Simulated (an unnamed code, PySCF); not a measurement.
# C3H9GaO: results and run times by method

C3H9GaO has 14 atoms, and is taken here as neutral and with spin multiplicity 1. A run at the CCSD(T)/def2-SVP level (133 basis functions) needed 22 s in the unnamed code, on 4 threads of an Arm Neoverse V2, building on an earlier run.

Neighbour distances: Ga–O 1.80 Å, Ga–C 1.95 to 1.96 Å, C–O 1.40 Å, C–H 1.10 to 1.11 Å. Single points, computed with the unnamed code. Settings: no search from other starts; started from an earlier run. Hardware for each run: 4 threads of an Arm Neoverse V2.

| Method | Basis | Energy (hartree) | Correlation energy (hartree) | HOMO–LUMO gap (eV) | Dipole (D) | Wall time | Notes |
| --- | --- | --- | --- | --- | --- | --- | --- |
| LDA | def2-TZVP (226 functions) | −2115.19761 | – | 4.81 | – | 1.5 s |  |
| PBE-D4 | def2-TZVP (226 functions) | −2119.37709 | – | 4.90 | 1.44 | 3.1 s | also forces |
| r²SCAN-D4 | def2-TZVP (226 functions) | −2119.79302 | – | 5.46 | – | 5.5 s |  |
| CAM-B3LYP-D4 | def2-TZVP (226 functions) | −2119.94660 | – | 9.49 | – | 4.4 s |  |
| HSE06-D4 | def2-TZVP (226 functions) | −2119.42520 | – | 6.39 | – | 4.0 s |  |
| PBE0-D4 | def2-TZVP (226 functions) | −2119.43742 | – | 7.17 | – | 4.0 s |  |
| MP2 | def2-TZVP (226 functions) | −2118.03449 | −0.98232 | – | – | 3.7 s | 13 frozen orbitals |
| CCSD(T) | def2-SVP (133 functions) | −2117.49079 | −0.90807 | – | – | 22 s | 13 frozen orbitals |

No ratio to PBE-D4/def2-TZVP is drawn for the higher levels, since the runs differ in settings.

Another geometry was used too. Neighbour distances: Ga–O 1.80 Å, Ga–C 1.96 to 1.97 Å, C–O 1.40 Å, C–H 1.09 to 1.10 Å. Single points, run with PySCF 2.14.0. Settings: def2-TZVPP (298 functions); density fitting. Each run used 2 threads of an AMD EPYC 7R43 (Zen 3).

| Method | Energy (hartree) | HOMO–LUMO gap (eV) | Dipole (D) | Notes |
| --- | --- | --- | --- | --- |
| PBE-D4 | −2119.38056 | 4.91 | 1.45 |  |
| r²SCAN-D4 | −2119.79750 | 5.48 | 1.51 |  |
| PBE0-D4 | −2119.44143 | 7.18 | 1.58 |  |
| PBE-QIDH | −2118.98980 | – | – | 18 frozen orbitals |

The CCSD(T)/def2-SVP run was launched with `dft run in.yaml --threads 4 --pin off --events-out ev --progress --plain --max-ram 4787MiB`.

Times are wall-clock times, each measured once on a shared host, where other jobs can slow it. The unnamed code was a development build of December 2026, and later builds may differ in speed. Results belong to these settings; their convergence is not shown here.
